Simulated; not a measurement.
# NaFeO3 at 2 levels of theory: results, times and hardware

The system is a crystal of composition NaFeO3. A run at the r²SCAN level (10 atoms, 12×12×12 k mesh) finished in 7.9 min, on 4 threads of an Arm Neoverse V1. Every run below took under ten minutes.

Cell: 10 atoms, space group R-3, edges of 6.026 Å, angles of 48.8°, 11.37 Å³ per atom. Single points with forces, stress, bands on a path, DOS, Bader charges and populations, computed with an electronic-structure code. Settings: a 12×12×12 k mesh; spin-polarised. Each one ran with 4 threads of an Arm Neoverse V1.

| Method | Basis | Gap (eV) | Pressure (GPa) | Net moment (μB) | Wall time | Notes |
| --- | --- | --- | --- | --- | --- | --- |
| PBE | PAW, 420 eV | 0.30 | 0.0 | 6.00 | 3.2 min | started from an earlier run; also fields on a grid |
| r²SCAN | PAW, 500 eV | 1.16 | −5.2 | 6.00 | 7.9 min |  |

No ratio is drawn from the two times, since the runs differ in settings.

The r²SCAN run was launched with `dft run input.yaml --threads 4 --pin off --max-ram 8192MiB --backend cpu --events-out ev --progress --plain --runs-dir out`.

Each time is the wall time of a single run on a host shared with other jobs, which makes it rough. The times of the program are those of a development build of December 2026. With spin, its times can include a search for a lower state. Gaps are read on the k mesh, which can miss the band edges. Some runs may not have reached the lowest state. The results hold for the settings shown, and need not be converged.
